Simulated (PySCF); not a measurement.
# C2H4N3 at 5 levels of theory: results, times and hardware

C2H4N3 (SMILES C1=NC=N[NH2+]1) has 9 atoms, and is taken here with a charge of +1 and with spin multiplicity 1. A run at the B3LYP-D3(BJ)/def2-TZVP level (179 basis functions) finished in 11 s in PySCF, on 1 thread of an Arm Neoverse N1.

Neighbour distances: N–N 1.43 Å, C–N 1.26 to 1.49 Å, N–H 1.04 Å, C–H 1.09 Å. Single points, computed with PySCF 2.14.0 (with in-house routines). Settings: def2-TZVP (179 functions); density fitting. Each run used 1 thread of an Arm Neoverse N1.
- PBE-D3(BJ): 21 s; energy −242.34797 hartree, HOMO–LUMO gap 3.99 eV
- TPSS-D3(BJ): 36 s; energy −242.67312 hartree, HOMO–LUMO gap 4.26 eV
- B3LYP-D3(BJ): 11 s; energy −242.63148 hartree, HOMO–LUMO gap 6.20 eV
- BHandHLYP: 10 s; energy −242.47342 hartree, HOMO–LUMO gap 9.33 eV
- PBE0-D3(BJ): 12 s; energy −242.34978 hartree, HOMO–LUMO gap 6.72 eV

At the same numerical settings on the same kind of machine, PBE0-D3(BJ) took about 0.54 times as long as PBE-D3(BJ). A ratio under one can come from fewer iterations or a quieter host. No ratio to PBE-D3(BJ) is drawn for TPSS-D3(BJ), since the runs differ in settings.

Each time is the wall time of a single run on a host shared with other jobs, which makes it rough. Results belong to these settings; their convergence is not shown here.
